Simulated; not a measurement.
How long does CCSD(T) take for CH3BClFO?

CH3BClFO has 8 atoms, and is taken here as neutral and with spin multiplicity 3, which need not be its ground state. A run at the CCSD(T)/def2-SVP level (89 basis functions) needed 2.7 min, on 1 thread of an Arm Neoverse V1. Every run below took under ten minutes.

Neighbour distances include: C–Cl 1.74 Å, C–F 1.35 Å, C–O 1.46 Å, B–O 1.81 Å. Single points, run with an electronic-structure code. Settings: def2-SVP (89 functions); unrestricted. Each run used 1 thread of an Arm Neoverse V1.

Method   Energy (hartree)  Correlation energy (hartree)  Wall time  Notes
PBE      −698.98655        –                             20 s
SVWN5    −696.15083        –                             13 s
r²SCAN   −699.28131        –                             44 s
HF       −697.45430        –                             15 s
B3LYP    −699.43676        –                             34 s
PBE0     −699.01542        –                             33 s
ωB97M-V  −699.30925        –                             5.2 min
B2PLYP   −699.04900        –                             44 s       9 frozen orbitals
MP2      −698.18762        −0.73332                      20 s       9 frozen orbitals
RPA@PBE  −698.56547        −1.18155                      43 s       9 frozen orbitals
CCSD(T)  −698.24929        −0.79500                      2.7 min    9 frozen orbitals

No ratio to PBE is drawn for the higher levels, because of different settings or searches for a lower state. MP2 gives 92 % of the correlation energy of CCSD(T).

The CCSD(T) run was launched with:
    dft run in.yaml --threads 1 --pin off --max-ram 2610MiB --events-out events.jsonl --progress --plain --runs-dir runs

Each time is the wall time of a single run on a host shared with other jobs, which makes it rough. The program was a development build of December 2026, and later builds may differ in speed. Unless noted, its times include a search for a lower state from other starts. Results belong to these settings; their convergence is not shown here.
